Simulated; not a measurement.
# The cost of calculations on ReS2

ReS2 has 3 atoms, and is taken here with a charge of +1 and with spin multiplicity 5, which need not be its ground state. A run at the CCSD(T)/def2-TZVPP level (140 basis functions) took 18 s, on 4 threads of an Arm Neoverse V2, building on an earlier run. Every run below took under a minute.

Neighbour distances: Re–S 2.11 Å. Single points, computed with an electronic-structure code. Settings: unrestricted; no search from other starts; core potential; started from an earlier run. Hardware for each run: 4 threads of an Arm Neoverse V2.

| Method | Basis | Energy (hartree) | Correlation energy (hartree) | Wall time | Notes |
| --- | --- | --- | --- | --- | --- |
| PBE-D4 | def2-TZVP (114 functions) | −874.09658 | – | 1.2 s |  |
| B97M-V | def2-TZVP (114 functions) | −874.15863 | – | 5.0 s |  |
| r²SCAN-D4 | def2-TZVP (114 functions) | −874.37051 | – | 3.3 s |  |
| B3LYP-D4 | def2-TZVP (114 functions) | −874.43377 | – | 3.5 s |  |
| r²SCAN0-D4 | def2-TZVP (114 functions) | −874.28594 | – | 8.5 s |  |
| ωB97M-V | def2-TZVP (114 functions) | −874.21567 | – | 16 s |  |
| MP2 | def2-TZVP (114 functions) | −872.95073 | −0.61257 | 1.2 s | 10 frozen orbitals |
| RPA@PBE | def2-TZVP (114 functions) | −873.29532 | −1.04198 | 1.9 s | 10 frozen orbitals |
| CCSD(T) | def2-TZVPP (140 functions) | −873.14036 | −0.79964 | 18 s | 10 frozen orbitals |

No ratio to PBE-D4/def2-TZVP is drawn for the higher levels, because of different settings or a start from an earlier run. ⟨S²⟩ of the unrestricted determinant reaches 6.78, against 6.00 for a pure spin state. The T1 diagnostic reaches 0.081, so coupled cluster is less dependable here than usual.

The CCSD(T)/def2-TZVPP run was launched with `dft run in.yaml --threads 4 --pin off --events-out ev --progress --plain --max-ram 3916MiB`.

Times are wall-clock times, each measured once on a host shared with other jobs, which makes it rough. The times of the program are those of a development build of December 2026. The results hold for the settings shown, and need not be converged.
